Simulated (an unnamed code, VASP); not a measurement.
# Timings for Na3Li5S4: PBEsol and r²SCAN

The system is a periodic cell of composition Na3Li5S4. A run at the r²SCAN level (96 atoms, 1×1×1 shifted k mesh) needed 1.9 h in VASP, with 4 MPI ranks on an Intel Xeon 6975P-C (Granite Rapids).

Cell: 96 atoms, space group P1, edges of 12.099 Å, angles of 90°, 18.45 Å³ per atom. Single points with forces, stress and fields on a grid, computed with VASP 6.6.1. Settings: a 1×1×1 shifted k mesh; no spin polarisation; symmetry off. Each run used 4 MPI ranks on an Intel Xeon 6975P-C (Granite Rapids).
- PBEsol (plane waves to 750 eV with PAW (Li_sv, Na_pv, S)): 25 min; gap 3.58 eV, pressure 0.0 GPa, largest force 0.042 eV/Å
- r²SCAN (plane waves to 830 eV with PAW (Li_sv, Na_pv, S)): 1.9 h; gap 4.24 eV, pressure 0.3 GPa, largest force 0.077 eV/Å

No ratio is drawn from the two times, since the runs differ in settings. The time of r²SCAN includes a first step with PBE, which took 35 min.

The cell is the same as above. Single point with forces, populations and analysis of states, computed with the unnamed code. Settings: plane waves to 500 eV with PAW; a 1×1×1 shifted k mesh; no spin polarisation; symmetry off. r²SCAN result: gap 4.25 eV, largest force 0.060 eV/Å.

Each step of the r²SCAN (VASP) run was launched with `mpirun -np 4 vasp_std > vasp.out`.

Times are wall-clock times, each measured once on a host shared with other jobs, which makes it rough. The unnamed code was a development build of December 2026. Gaps are read on the k mesh, which can miss the band edges. Results belong to these settings; their convergence is not shown here.
